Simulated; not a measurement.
# Timings for Mg2Si: PBEsol, HSE06 and more

The system is a periodic cell of composition Mg2Si. A run at the HSE06 level (96 atoms, 1×1×1 shifted k mesh) needed 64 s, on one NVIDIA GB300 GPU and 8 threads of an Arm Neoverse V2. Every run below took under five minutes.

Cell: 96 atoms, space group P1, edges of 12.422 Å, angles of 90°, 19.97 Å³ per atom. Single points with forces, populations and analysis of states, run with an electronic-structure code. Settings: a 1×1×1 shifted k mesh; no spin polarisation; symmetry off. Each run used one NVIDIA GB300 GPU and 8 threads of an Arm Neoverse V2.
- PBEsol (plane waves to 420 eV with PAW; also stress): 6.0 s; gap 0.38 eV, largest force 2.896 eV/Å
- r²SCAN (plane waves to 500 eV with PAW): 9.2 s; gap 0.70 eV, largest force 3.061 eV/Å
- HSE06 (plane waves to 420 eV with PAW): 64 s; gap 0.86 eV, largest force 3.047 eV/Å

No ratio to PBEsol is drawn for r²SCAN or HSE06, since the runs differ in settings. From PBEsol to HSE06 the gap goes from 0.38 to 0.86 eV. The forces show that the atoms are well away from equilibrium.

Each time is the wall time of a single run on a host shared with other jobs, which makes it rough. Other jobs may have used the GPU too. The times of the program are those of a development build of December 2026. Gaps are read on the k mesh, which can miss the band edges. The results hold for the settings shown, and need not be converged.
